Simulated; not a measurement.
How long does CCSDT(Q) take for GaNH?

GaNH has 3 atoms, and is taken here as neutral and with spin multiplicity 6, which need not be its ground state. A run at the CCSDT(Q)/cc-pVDZ level (46 basis functions) took 9.0 s, on 1 thread of an Arm Neoverse V2. Every run below took under ten seconds.

Neighbour distances: Ga–N 2.06 Å, N–H 1.03 Å. Single points, run with an electronic-structure code. Settings: unrestricted. Each run used 1 thread of an Arm Neoverse V2.

Method    Basis                     Energy (hartree)  Correlation energy (hartree)  Wall time  Notes
PBE       cc-pVDZ (46 functions)    −1979.46013       –                             1.8 s
revPBE    cc-pVDZ (46 functions)    −1979.67106       –                             1.1 s
r²SCAN    cc-pVDZ (46 functions)    −1979.79490       –                             2.8 s
HF        cc-pVDZ (46 functions)    −1978.02748       –                             0.60 s
B3LYP     cc-pVDZ (46 functions)    −1979.86855       –                             1.5 s
PBE0      cc-pVDZ (46 functions)    −1979.51669       –                             1.5 s
ωB97M-V   cc-pVDZ (46 functions)    −1979.70062       –                             7.0 s
B2PLYP    cc-pVDZ (46 functions)    −1979.36138       –                             1.8 s      15 frozen orbitals
MP2       def2-SVPD (66 functions)  −1977.88780       −0.12339                      1.8 s      15 frozen orbitals; also forces
RPA@PBE   cc-pVDZ (46 functions)    −1978.24938       −0.24642                      3.3 s      15 frozen orbitals
CCSD(T)   cc-pVDZ (46 functions)    −1978.17031       −0.14283                      2.2 s      15 frozen orbitals
CCSDT(Q)  cc-pVDZ (46 functions)    −1978.17093       −0.14345                      9.0 s      15 frozen orbitals

No ratio to PBE/cc-pVDZ is drawn for the higher levels, because of different settings or searches for a lower state. CCSDT(Q)/cc-pVDZ lies 0.62 millihartree below CCSD(T)/cc-pVDZ.

The CCSDT(Q)/cc-pVDZ run was launched with:
    dft run in.yaml --threads 1 --pin off --events-out ev --progress --plain --max-ram 2393MiB

Times are wall-clock times, each measured once on a host shared with other jobs, which makes it rough. The times of the program are those of a development build of December 2026. Unless noted, its times include a search for a lower state from other starts. Results belong to these settings; their convergence is not shown here.
